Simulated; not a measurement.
# What PBE and CCSD(T) cost for CH3BOSi

CH3BOSi has 7 atoms, and is taken here as neutral and with spin multiplicity 1. A run at the CCSD(T)/def2-TZVPP level (177 basis functions) needed 29 s, on 2 threads of an Arm Neoverse V1.

Neighbour distances include: Si–C 1.88 Å, B–Si 1.98 Å, C–O 1.13 Å, Si–H 1.65 Å. Single points, computed with an electronic-structure code. Settings: def2-TZVPP (177 functions). Hardware for each run: 2 threads of an Arm Neoverse V1.
- PBE-D4: 1.8 s; energy −429.15161 hartree
- r²SCAN-D4: 3.4 s; energy −429.35682 hartree
- B3LYP-D4: 2.4 s; energy −429.49441 hartree
- PBE0-D4: 2.3 s; energy −429.17527 hartree, HOMO–LUMO gap 4.49 eV
- ωB97M-V: 7.5 s; energy −429.38928 hartree
- CCSD(T) (8 frozen orbitals): 29 s; energy −428.72675 hartree, correlation energy −0.66290 hartree

With matching settings and hardware, r²SCAN-D4 took about 1.9 times as long as PBE-D4, ωB97M-V about 4.3 times and CCSD(T) about 16 times.

The CCSD(T) run was launched with `dft run in.yaml --threads 2 --pin off --events-out ev --progress --plain --max-ram 4352MiB`.

Times are wall-clock times, each measured once on a shared host, where other jobs can slow it. The times of the program are those of a development build of December 2026. Unless noted, its times include a search for a lower state from other starts. The results hold for the settings shown, and need not be converged.
